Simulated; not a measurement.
# SO2F2: results and run times by method

SO2F2 (SMILES FF.O=[S+][O-]) has 5 atoms, and is taken here as neutral and with spin multiplicity 1. A run at the r²SCAN-D4/def2-SVP level (74 basis functions) finished in 3.6 s, on 1 thread of an AMD EPYC (Zen 3). Every run below took under ten seconds.

Neighbour distances: S–O 1.43 Å, F–F 1.40 Å. No bond of normal length joins F2 and SO2, which come within 3.14 Å. Single points, computed with an electronic-structure code. Each run used 1 thread of an AMD EPYC (Zen 3).

| Method | Basis | Energy (hartree) | Wall time | Notes |
| --- | --- | --- | --- | --- |
| r²SCAN-D4 | def2-SVP (74 functions) | −747.51266 | 3.6 s | no search from other starts |
| HF | STO-3G (29 functions) | −736.57793 | 0.78 s |  |

No cost ratio is given, since the runs differ in settings.

The r²SCAN-D4/def2-SVP run was launched with `dft run input.yaml --threads 1 --pin off --max-ram 2610MiB --events-out events.jsonl --progress --plain --runs-dir runs`.

Times are wall-clock times, each measured once on a host shared with other jobs, which makes it rough. The program was a development build of December 2026, and later builds may differ in speed. Unless noted, its times include a search for a lower state from other starts. The results hold for the settings shown, and need not be converged.
